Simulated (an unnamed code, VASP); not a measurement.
# The cost of calculations on Au6Ga3Sb3

The system is an interface cell of composition Au6Ga3Sb3. A relaxation of the atoms and part of the cell at the r²SCAN level (12 atoms, 8×8×2 k mesh) took 4.9 min in the unnamed code, on 8 threads of an Arm Neoverse V2.

Cell: 12 atoms, edges of 4.321, 4.321 and 15.582 Å, angles of 90°. Single point with forces and stress, computed with VASP 6.6.1. Settings: plane waves to 400 eV with PAW (Au, Ga_d, Sb); an 8×8×2 k mesh; no spin polarisation; PBEsol. Result: no gap, largest force 0.027 eV/Å.

Another structure of this composition, at the start: 12 atoms, edges of 4.336, 4.336 and 15.867 Å, angles of 90°. Relaxation of the atoms and part of the cell, run with the unnamed code. Further output: populations. Settings: plane waves to 500 eV with PAW; an 8×8×2 k mesh; no spin polarisation. r²SCAN took 4.9 min on 8 threads of an Arm Neoverse V2. Result: no gap.

The r²SCAN run was launched with `dft run input.yaml --threads 8 --pin off --max-ram 20480MiB --backend cpu --events-out ev --progress --plain --runs-dir out`.

Each time is the wall time of a single run on a shared host, where other jobs can slow it. The unnamed code was a development build of December 2026, and later builds may differ in speed. Results belong to these settings; their convergence is not shown here.
